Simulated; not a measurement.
# Timings for MgAg3: PBE and r²SCAN

The system is a crystal of composition MgAg3. A relaxation of cell and atoms at the r²SCAN level (8 atoms, 9×9×8 k mesh) finished in 95 s, on 1 thread of an AMD EPYC 9R45 (Zen 5). Every run below took under five minutes.

Starting cell: 8 atoms, space group P6_3/mmc, edges of 5.937, 5.937 and 4.761 Å, angles of 90°, 90° and 120°, 18.16 Å³ per atom. Relaxations of cell and atoms, computed with an electronic-structure code. Settings: no spin polarisation.
- PBE (plane waves to 420 eV with PAW; 6×6×8 mesh): 2.1 min on 1 thread of an Arm Neoverse V1; relaxed volume 18.01 Å³/atom, no gap
- r²SCAN (plane waves to 500 eV with PAW; 9×9×8 mesh): 95 s on 1 thread of an AMD EPYC 9R45 (Zen 5); relaxed volume 17.48 Å³/atom, no gap

No cost ratio is given, since the runs differ in hardware and settings.

The r²SCAN run was launched with `dft run input.yaml --threads 1 --pin off --max-ram 2560MiB --backend cpu --events-out ev --progress --plain --runs-dir out`.

Times are wall-clock times, each measured once on a shared host, where other jobs can slow it. The times of the program are those of a development build of December 2026. The results hold for the settings shown, and need not be converged.
